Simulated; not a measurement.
The cost of calculations on TiO2

The system is a periodic cell of composition TiO2. A run at the PBE0 level (24 atoms, 2×2×2 k mesh) finished in 67 s, on 6 threads of an Intel Xeon 6975P-C (Granite Rapids).

Starting cell: 24 atoms, space group Pbca, edges of 5.145, 9.185 and 5.447 Å, angles of 90°, 10.73 Å³ per atom. Relaxations of cell and atoms, run with an electronic-structure code. Settings: no spin polarisation.

Method  Basis                         k mesh  Relaxed volume (Å³/atom)  Gap (eV)  Wall time  Hardware
PBE     PAW, 420 eV                   4×2×4   10.96                     2.39      63 s       8 threads, Intel Xeon Platinum 8488C (Sapphire Rapids)
PBEsol  PAW, 420 eV                   4×2×4   10.64                     2.34      91 s       8 threads, Intel Xeon at 2.7 GHz
r²SCAN  PAW (an earlier set), 500 eV  4×4×4   10.73                     2.74      94 s       6 threads, Intel Xeon 6975P-C (Granite Rapids)

No ratio to PBE is drawn for r²SCAN, since the runs differ in hardware and settings.

Another cell: 24 atoms, space group Pbca, edges of 5.136, 9.190 and 5.454 Å, angles of 90°, 10.73 Å³ per atom. Single point with forces, stress, DOS, Bader charges, populations and fields on a grid, computed with an electronic-structure code. Settings: plane waves to 420 eV with PAW (an earlier set); a 2×2×2 k mesh; no spin polarisation. PBE0 took 67 s on 6 threads of an Intel Xeon 6975P-C (Granite Rapids). Result: gap 4.63 eV, pressure −2.9 GPa, largest force 0.215 eV/Å.

The PBE0 run was launched with:
    dft run input.yaml --threads 6 --pin off --max-ram 14336MiB --backend cpu --events-out ev --progress --plain --runs-dir out

Each time is the wall time of a single run on a shared host, where other jobs can slow it. The program was a development build of December 2026, and later builds may differ in speed. Gaps are read on the k mesh, which can miss the band edges. Results belong to these settings; their convergence is not shown here.
